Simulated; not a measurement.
C7H19NO3Ti at 3 levels of theory: results, times and hardware

C7H19NO3Ti has 31 atoms, and is taken here with a charge of −1 and with spin multiplicity 2. A run at the PBE0-D4/def2-SVP level (280 basis functions) finished in 55 s, on 4 threads of an Arm Neoverse V1. Every run below took under a minute.

Neighbour distances include: Ti–O 1.80 Å, Ti–N 1.90 Å, Ti–C 2.84 Å, C–O 1.39 Å. Single points, run with an electronic-structure code. Settings: def2-SVP (280 functions); unrestricted; no search from other starts. Each one ran with 4 threads of an Arm Neoverse V1.

Method     Energy (hartree)  Wall time  Notes
PBE-D4     −1406.81031       23 s       started from an earlier run
revPBE-D4  −1407.50377       23 s       started from an earlier run
PBE0-D4    −1406.86971       55 s

No ratio to PBE-D4 is drawn for PBE0-D4, since the runs differ in settings. The highest filled level lies above zero in at least one run, where the extra charge is then held only by the finite basis.

The PBE0-D4 run was launched with:
    dft run in.yaml --threads 4 --pin off --events-out ev --progress --plain --max-ram 6963MiB

Times are wall-clock times, each measured once on a shared host, where other jobs can slow it. The times of the program are those of a development build of December 2026. Results belong to these settings; their convergence is not shown here.
